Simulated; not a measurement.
# Hf3H4: results and run times by method

The system is a crystal of composition Hf3H4. A run at the r²SCAN level (7 atoms, 12×12×12 k mesh) needed 2.6 min, on 1 thread of an Arm Neoverse V1. Every run below took under five minutes.

Cell: 7 atoms, space group Immm, edges of 5.763 Å, angles of 147°, 131.7° and 59.7°, 11.02 Å³ per atom. Single points with forces and stress, computed with an electronic-structure code. Settings: a 12×12×12 k mesh; no spin polarisation. Each one ran with 1 thread of an Arm Neoverse V1.
- PBE (plane waves to 420 eV with PAW; also bands on a path, DOS, Bader charges, populations and fields on a grid): 4.2 min; no gap, pressure 0.0 GPa, largest force 0.001 eV/Å
- r²SCAN (plane waves to 500 eV with PAW): 2.6 min; no gap, pressure −2.0 GPa, largest force 0.024 eV/Å

No ratio is drawn from the two times, since the runs differ in settings.

The r²SCAN run was launched with `dft run input.yaml --threads 1 --pin off --max-ram 2560MiB --backend cpu --events-out ev --progress --plain --runs-dir out`.

Each time is the wall time of a single run on a shared host, where other jobs can slow it. The times of the program are those of a development build of December 2026. The results hold for the settings shown, and need not be converged.
